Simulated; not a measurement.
# What PBE and PBE0 cost for B6H2

B6H2 has 8 atoms, and is taken here as neutral and with spin multiplicity 3, which need not be its ground state. A run at the PBE0-D4/def2-TZVP level (198 basis functions) finished in 9.5 s, on 4 threads of an Arm Neoverse V2. Every run below took under a minute.

Neighbour distances: B–B 1.56 to 1.76 Å, B–H 1.19 Å. Single points, computed with an electronic-structure code. Settings: unrestricted. Each run used 4 threads of an Arm Neoverse V2.

| Method | Basis | Energy (hartree) | Wall time | Notes |
| --- | --- | --- | --- | --- |
| PBE-D4 | def2-TZVP (198 functions) | −149.89954 | 7.5 s | no search from other starts; started from an earlier run |
| r²SCAN-D4 | def2-TZVP (198 functions) | −150.03966 | 45 s | no search from other starts; started from an earlier run |
| PBE0-D4 | def2-TZVP (198 functions) | −149.92318 | 9.5 s | no search from other starts |
| ωB97M-V | 6-31G* (88 functions) | −150.00016 | 9.5 s | also forces |

No ratio to PBE-D4/def2-TZVP is drawn for r²SCAN-D4/def2-TZVP, PBE0-D4/def2-TZVP or ωB97M-V/6-31G*, because of different settings or a start from an earlier run.

The PBE0-D4/def2-TZVP run was launched with `dft run in.yaml --threads 4 --pin off --events-out ev --progress --plain --max-ram 3916MiB`.

Times are wall-clock times, each measured once on a shared host, where other jobs can slow it. The program was a development build of December 2026, and later builds may differ in speed. Unless noted, its times include a search for a lower state from other starts. The results hold for the settings shown, and need not be converged.
